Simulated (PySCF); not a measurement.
What revPBE and r²SCAN cost for C7H11NdO2

C7H11NdO2 has 21 atoms, and is taken here as neutral and with spin multiplicity 1. A run at the r²SCAN level (214 basis functions) finished in 40 s in PySCF, on 4 threads of an Arm Neoverse V1, building on an earlier run. Every run below took under a minute.

Neighbour distances include: Nd–O 2.11 Å, Nd–C 2.77 to 2.78 Å, C–O 1.38 Å, C–C 1.41 to 1.42 Å. Single points with forces, computed with PySCF 2.14.0. Settings: Nd lcecp-1-SVP with ECP49, C def2-SVP, H def2-SVP, O def2-SVP (214 functions); density fitting; 3 f electrons in the core, outside the multiplicity; started from an earlier run. Each one ran with 4 threads of an Arm Neoverse V1.

Method  Energy (hartree)  HOMO–LUMO gap (eV)  Dipole (D)  Wall time
revPBE  −457.47141        3.36                0.65        26 s
r²SCAN  −457.32887        3.84                0.73        40 s

No ratio is drawn from the two times, because of a start from an earlier run.

The r²SCAN run was launched with:
    OMP_NUM_THREADS=4 python run.py

Each time is the wall time of a single run on a host shared with other jobs, which makes it rough. Results belong to these settings; their convergence is not shown here.
